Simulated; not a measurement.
# C3HSi at 2 levels of theory: results, times and hardware

C3HSi (SMILES [C+]#CC=[Si]) has 5 atoms, and is taken here with a charge of +1 and with spin multiplicity 3, which need not be its ground state. A run at the r²SCAN-D4/def2-SVP level (65 basis functions) finished in 3.9 s, on 1 thread of an Arm Neoverse V1. Every run below took under ten seconds.

Neighbour distances: Si–C 1.85 Å, C–C 1.22 to 1.37 Å, C–H 1.09 Å. Single points, computed with an electronic-structure code. Settings: unrestricted. Each one ran with 1 thread of an Arm Neoverse V1.

| Method | Basis | Energy (hartree) | Wall time | Notes |
| --- | --- | --- | --- | --- |
| r²SCAN-D4 | def2-SVP (65 functions) | −403.56798 | 3.9 s | no search from other starts |
| HF | STO-3G (25 functions) | −397.99112 | 0.62 s |  |

No ratio is drawn from the two times, since the runs differ in settings. ⟨S²⟩ of the unrestricted determinant reaches 2.55, against 2.00 for a pure spin state.

The r²SCAN-D4/def2-SVP run was launched with `dft run input.yaml --threads 1 --pin off --max-ram 2610MiB --events-out events.jsonl --progress --plain --runs-dir runs`.

Each time is the wall time of a single run on a shared host, where other jobs can slow it. The program was a development build of December 2026, and later builds may differ in speed. Unless noted, its times include a search for a lower state from other starts. Results belong to these settings; their convergence is not shown here.
